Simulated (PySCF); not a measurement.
# The cost of calculations on SiPH4

SiPH4 (SMILES [SiH2]P) has 6 atoms, and is taken here as neutral and with spin multiplicity 4, which need not be its ground state. A run at the CCSDT/STO-6G level (22 basis functions) needed 3.3 s in PySCF, on 1 thread of an Arm Neoverse V1. Every run below took under a minute.

Neighbour distances: Si–P 2.22 Å, P–H 1.38 Å, Si–H 1.47 Å. Single points, run with PySCF 2.14.0. Settings: STO-6G (22 functions); unrestricted. Each one ran with 1 thread of an Arm Neoverse V1.

| Method | Energy (hartree) | Correlation energy (hartree) | Dipole (D) | Wall time | Notes |
| --- | --- | --- | --- | --- | --- |
| PBE | −630.23794 | – | 2.36 | 9.0 s |  |
| r²SCAN | −630.54459 | – | 2.63 | 12 s |  |
| B3LYP | −630.59031 | – | 2.54 | 8.7 s |  |
| M06-2X | −630.50243 | – | 2.73 | 11 s |  |
| PBE0 | −630.32741 | – | 2.64 | 7.8 s |  |
| B2PLYP | −630.25963 | – | – | 7.8 s | 10 frozen orbitals |
| MP2 | −629.45077 | −0.05222 | – | 1.3 s | 10 frozen orbitals |
| CISD | −629.47654 | −0.07799 | – | 1.2 s | 10 frozen orbitals |
| CCSD(T) | −629.48068 | −0.08212 | – | 1.5 s | 10 frozen orbitals |
| CCSDT | −629.48099 | −0.08244 | – | 3.3 s | 10 frozen orbitals |

At the same numerical settings on the same kind of machine, PBE0 took about 0.87 times as long as PBE, B2PLYP about 0.87 times and CCSDT about 0.37 times. A ratio under one can come from fewer iterations or a quieter host. No ratio to PBE is drawn for MP2, CISD or CCSD(T), because of a very short run. CCSDT lies 0.31 millihartree below CCSD(T).

The CCSDT run was launched with `OMP_NUM_THREADS=1 python job.py`.

Times are wall-clock times, each measured once on a shared host, where other jobs can slow it. Results belong to these settings; their convergence is not shown here.
